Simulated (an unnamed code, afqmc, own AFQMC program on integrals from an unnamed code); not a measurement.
# VH4: results and run times by method

VH4 has 5 atoms, and is taken here as neutral and with spin multiplicity 4, which need not be its ground state. A run at the CCSD(T)/def2-QZVPP level (213 basis functions) finished in 39 s in the unnamed code, on one NVIDIA H100 GPU and 1 thread of an AMD EPYC 7R13 (Zen 3).

Neighbour distances: V–H 1.72 Å. The geometry need not be a minimum. Single points, run with the unnamed code. Settings: unrestricted.

| Method | Basis | Energy (hartree) | Correlation energy (hartree) | Wall time | Hardware | Notes |
| --- | --- | --- | --- | --- | --- | --- |
| BLYP | def2-SVP (51 functions) | −946.09115 | – | 22 s | 1 thread, Arm Neoverse V2 |  |
| PBE | def2-SVP (51 functions) | −945.82315 | – | 19 s | 1 thread, Arm Neoverse V2 |  |
| B97M-V | def2-SVP (51 functions) | −945.83645 | – | 92 s | 1 thread, Arm Neoverse V2 |  |
| r²SCAN | def2-SVP (51 functions) | −946.02849 | – | 69 s | 1 thread, Arm Neoverse N1 |  |
| HF | def2-SVP (51 functions) | −944.87333 | – | 4.1 s | 1 thread, Arm Neoverse V2 |  |
| B3LYP | def2-SVP (51 functions) | −946.08190 | – | 12 s | 1 thread, Arm Neoverse V2 |  |
| PBE0 | def2-SVP (51 functions) | −945.82867 | – | 9.0 s | 1 thread, Arm Neoverse N1 |  |
| ωB97M-V | def2-SVP (51 functions) | −945.94783 | – | 80 s | 1 thread, Arm Neoverse N1 |  |
| B2PLYP | def2-SVP (51 functions) | −945.75164 | – | 29 s | 1 thread, Arm Neoverse V2 | 9 frozen orbitals |
| MP2 | def2-SVP (51 functions) | −945.14279 | −0.26947 | 1.4 s | 1 thread, Arm Neoverse V2 | 5 frozen orbitals; no search from other starts; also forces |
| RPA@PBE | def2-SVP (51 functions) | −945.17320 | −0.39353 | 20 s | 1 thread, Arm Neoverse V2 | 9 frozen orbitals |
| CCSD(T) | def2-TZVPP (120 functions) | −945.20664 | −0.19592 | 18 s | 1 × NVIDIA H100 + 1 thread, AMD EPYC 7R13 (Zen 3) | 9 frozen orbitals |
| CCSD(T) | def2-QZVPP (213 functions) | −945.23306 | −0.20299 | 39 s | 1 × NVIDIA H100 + 1 thread, AMD EPYC 7R13 (Zen 3) | 9 frozen orbitals |
| CCSDT | def2-SVP (51 functions) | −945.03532 | −0.16200 | 4.0 min | 1 thread, Arm Neoverse V2 | 9 frozen orbitals; no search from other starts; density fitting; also forces |
| CCSDT(Q) | def2-SVP (51 functions) | −945.03581 | −0.16248 | 83 s | 1 thread, Arm Neoverse V2 | 9 frozen orbitals |

No ratio to PBE/def2-SVP is drawn for the higher levels, because of different hardware or settings or searches for a lower state. The T1 diagnostic reaches 0.074, so coupled cluster is less dependable here than usual.

The geometry is the same as above. Single points, computed with afqmc (an in-house AFQMC program). Settings: unrestricted; 9 correlated electrons; integrals made beforehand.

| Method | Basis | Energy (hartree) | Hardware | Notes |
| --- | --- | --- | --- | --- |
| AFQMC/HF | def2-SVP (51 functions) | −945.04016 | 1 thread, Arm Neoverse N1 | phaseless, with the HF trial state; statistical error 2.10 millihartree |
| AFQMC/HF | def2-TZVP (69 functions) | −945.18542 | 1 × NVIDIA H100 + 2 threads, AMD EPYC 7R13 (Zen 3) | phaseless, with the HF trial state; statistical error 0.87 millihartree |

The CCSD(T)/def2-QZVPP run was launched with `dft run in.yaml --threads 1 --pin off --events-out ev --progress --plain --max-ram 24576MiB --backend cuda --devices 0, --max-vram 18GiB`.

Times are wall-clock times, each measured once on a shared host, where other jobs can slow it. Other jobs may have used the GPU too. The unnamed code was a development build of December 2026, and later builds may differ in speed. Unless noted, its times include a search for a lower state from other starts. The results hold for the settings shown, and need not be converged.
